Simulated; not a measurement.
# How long does r²SCAN take for Be2CdSb2?

The system is a crystal of composition Be2CdSb2. A relaxation of cell and atoms at the r²SCAN+rVV10 level (5 atoms, 6×6×6 k mesh) finished in 94 s, on 2 threads of an AMD EPYC 7R13 (Zen 3). Every run below took under five minutes.

Starting cell: 5 atoms, space group R-3m, edges of 7.264 Å, angles of 32.8°, 20.05 Å³ per atom. Relaxation of cell and atoms, computed with an electronic-structure code. Settings: plane waves to 500 eV with PAW; a 6×6×6 k mesh; no spin polarisation. r²SCAN+rVV10 took 94 s on 2 threads of an AMD EPYC 7R13 (Zen 3). Result: relaxed volume 22.60 Å³/atom, gap 0.26 eV.

Starting cell: 5 atoms, space group R-3m, edges of 9.428 Å, angles of 22.2°, 20.98 Å³ per atom. Relaxation of cell and atoms, computed with an electronic-structure code. Settings: plane waves to 420 eV with PAW; a 6×6×6 k mesh; no spin polarisation. PBEsol took 32 s on 2 threads of an AMD EPYC 7R13 (Zen 3). Result: relaxed volume 20.05 Å³/atom, no gap.

The r²SCAN+rVV10 run was launched with `dft run input.yaml --threads 2 --pin off --max-ram 29491MiB --backend cpu --events-out ev --progress --plain --runs-dir out`.

Times are wall-clock times, each measured once on a shared host, where other jobs can slow it. The times of the program are those of a development build of December 2026. Gaps are read on the k mesh, which can miss the band edges. Results belong to these settings; their convergence is not shown here.
